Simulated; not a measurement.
# The cost of calculations on Zn2PbSb2

The system is a crystal of composition Zn2PbSb2. A relaxation of cell and atoms at the r²SCAN level (5 atoms, 6×6×4 k mesh) finished in 2.1 min, on 1 thread of an Arm Neoverse V1.

Starting cell: 5 atoms, space group P-3m1, edges of 4.296, 4.296 and 7.375 Å, angles of 90°, 90° and 120°, 23.57 Å³ per atom. Relaxation of cell and atoms, computed with an electronic-structure code. Settings: plane waves to 500 eV with PAW; a 6×6×4 k mesh; no spin polarisation. r²SCAN took 2.1 min on 1 thread of an Arm Neoverse V1. Result: relaxed volume 26.34 Å³/atom, no gap.

Starting cell: 5 atoms, space group P-3m1, edges of 4.264, 4.264 and 7.253 Å, angles of 90°, 90° and 120°, 22.84 Å³ per atom. Relaxation of cell and atoms, computed with an electronic-structure code. Settings: plane waves to 420 eV with PAW; a 6×6×4 k mesh; no spin polarisation. PBEsol took 37 s on 1 thread of an Arm Neoverse V2. Result: relaxed volume 25.58 Å³/atom, no gap.

The r²SCAN run was launched with `dft run input.yaml --threads 1 --pin off --max-ram 2560MiB --backend cpu --events-out ev --progress --plain --runs-dir out`.

Each time is the wall time of a single run on a shared host, where other jobs can slow it. The program was a development build of December 2026, and later builds may differ in speed. The results hold for the settings shown, and need not be converged.
